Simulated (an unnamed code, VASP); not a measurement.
# How long does B3LYP take for GaGe?

The system is a crystal of composition GaGe. A relaxation of cell and atoms at the B3LYP level (2 atoms, 4×4×4 k mesh) took 29 min in VASP, with 1 MPI rank on an Intel Xeon.

Starting cell: 2 atoms, space group F-43m, edges of 4.098 Å, angles of 60°, 24.33 Å³ per atom. Relaxations of cell and atoms, run with VASP 6.6.1. Settings: no spin polarisation.

| Method | Basis | k mesh | Relaxed volume (Å³/atom) | Gap (eV) | Wall time | Hardware |
| --- | --- | --- | --- | --- | --- | --- |
| PBE | PAW (Ga_d, Ge_d), 600 eV | 8×8×8 | 24.52 | none | 42 s | 1 MPI rank, Intel Xeon 6975P-C (Granite Rapids) |
| r²SCAN | PAW (Ga_d, Ge_d), 600 eV | 8×8×8 | 23.33 | none | 2.5 min | 1 MPI rank, Intel Xeon 6975P-C (Granite Rapids) |
| HF | PAW (Ga_d, Ge_d), 600 eV | 4×4×4 | 24.99 | none | 69 min | 1 MPI rank, AMD EPYC (Zen 5) |
| B3LYP | PAW (Ga_d, Ge_d), 500 eV | 4×4×4 | 24.68 | none | 29 min | 1 MPI rank, Intel Xeon |
| PBE0 | PAW (Ga_d, Ge_d), 600 eV | 4×4×4 | 23.44 | none | 73 min | 1 MPI rank, AMD EPYC 9R45 (Zen 5) |

No ratio to PBE is drawn for r²SCAN, B3LYP or PBE0, since the runs differ in hardware or settings. The cell relaxes to 23.33 Å³ per atom with r²SCAN, against 24.52 with PBE. The times of HF and PBE0 include a first step with PBE, which took 9.7 s and 5.7 s. The time of B3LYP includes a first relaxation with PBE, which took 42 s.

The cell is the same as at the start above. Single points with forces and stress, run with the unnamed code. Settings: no spin polarisation.

| Method | Basis | k mesh | Gap (eV) | Pressure (GPa) | Hardware | Notes |
| --- | --- | --- | --- | --- | --- | --- |
| PBE | PAW, 420 eV | 5×5×5 | none | −0.2 | 2 threads, Arm Neoverse V1 | also fields on a grid |
| r²SCAN | PAW, 500 eV | 8×8×8 | none | −2.2 | 2 threads, Arm Neoverse V1 |  |
| HF | PAW, 420 eV | 4×4×4 | none | 2.0 | 1 × NVIDIA H100 + 2 threads, AMD EPYC 7R13 (Zen 3) |  |
| PBE0 | PAW, 420 eV | 5×5×5 | none | −1.7 | 2 threads, Arm Neoverse V1 | also fields on a grid |

No ratio to PBE is drawn for r²SCAN or PBE0, because of different settings or a very short run.

Each step of the B3LYP run was launched with `mpirun -np 1 vasp_std > vasp.out`.

Times are wall-clock times, each measured once on a shared host, where other jobs can slow it. The unnamed code was a development build of December 2026. The 4×4×4 mesh is coarse, and a denser one would cost more. Results belong to these settings; their convergence is not shown here.
